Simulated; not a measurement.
# ZrH5 at 2 levels of theory: results, times and hardware

The system is a crystal of composition ZrH5. A run at the r²SCAN level (6 atoms, 12×12×8 k mesh) took 15 s, on 1 thread of an Intel Xeon at 2.5 GHz (Skylake/Cascade Lake).

Cell: 6 atoms, space group P6/mmm, edges of 3.280, 3.280 and 4.116 Å, angles of 90°, 90° and 120°, 6.39 Å³ per atom. Single points with forces and stress, computed with an electronic-structure code. Settings: a 12×12×8 k mesh; no spin polarisation. Each run used 1 thread of an Intel Xeon at 2.5 GHz (Skylake/Cascade Lake).
- PBE (plane waves to 420 eV with PAW; also bands on a path, DOS, Bader charges, populations and fields on a grid): 89 s; no gap, pressure 0.0 GPa, largest force 0.000 eV/Å
- r²SCAN (plane waves to 500 eV with PAW): 15 s; no gap, pressure −0.7 GPa, largest force 0.087 eV/Å

No ratio is drawn from the two times, since the runs differ in settings.

The r²SCAN run was launched with `dft run input.yaml --threads 1 --pin off --max-ram 2560MiB --backend cpu --events-out ev --progress --plain --runs-dir out`.

Each time is the wall time of a single run on a shared host, where other jobs can slow it. The times of the program are those of a development build of December 2026. The results hold for the settings shown, and need not be converged.
